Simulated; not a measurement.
# What PBE and r²SCAN cost for W35CrS72

The system is a supercell of composition W35CrS72. A run at the r²SCAN level (108 atoms, 1×1×1 k mesh) needed 6.4 min, on 16 threads of an Intel Xeon Platinum 8259CL (Cascade Lake). Every run below took under ten minutes.

Cell: 108 atoms, edges of 18.918, 18.918 and 30.080 Å, angles of 90°, 90° and 120°, 86.32 Å³ per atom. Single points with analysis of states, run with an electronic-structure code. Settings: no spin polarisation.

| Method | Basis | k mesh | Gap (eV) | Wall time | Hardware |
| --- | --- | --- | --- | --- | --- |
| LDA | PAW, 420 eV | 1×1×1 | 1.57 | 3.5 min | 16 threads, Intel Xeon Platinum 8259CL (Cascade Lake) |
| PBE | PAW, 420 eV | 2×2×1 | 1.58 | 6.7 min | 8 threads, AMD EPYC 7R43 (Zen 3) |
| r²SCAN | PAW, 500 eV | 1×1×1 | 1.67 | 6.4 min | 16 threads, Intel Xeon Platinum 8259CL (Cascade Lake) |

No ratio to PBE is drawn for r²SCAN, since the runs differ in hardware and settings.

The r²SCAN run was launched with `dft run input.yaml --threads 16 --pin off --max-ram 65536MiB --backend cpu --events-out ev --progress --plain --runs-dir out`.

Each time is the wall time of a single run on a host shared with other jobs, which makes it rough. The times of the program are those of a development build of December 2026. Gaps lie between the cell's highest filled and lowest empty level on the k mesh. The results hold for the settings shown, and need not be converged.
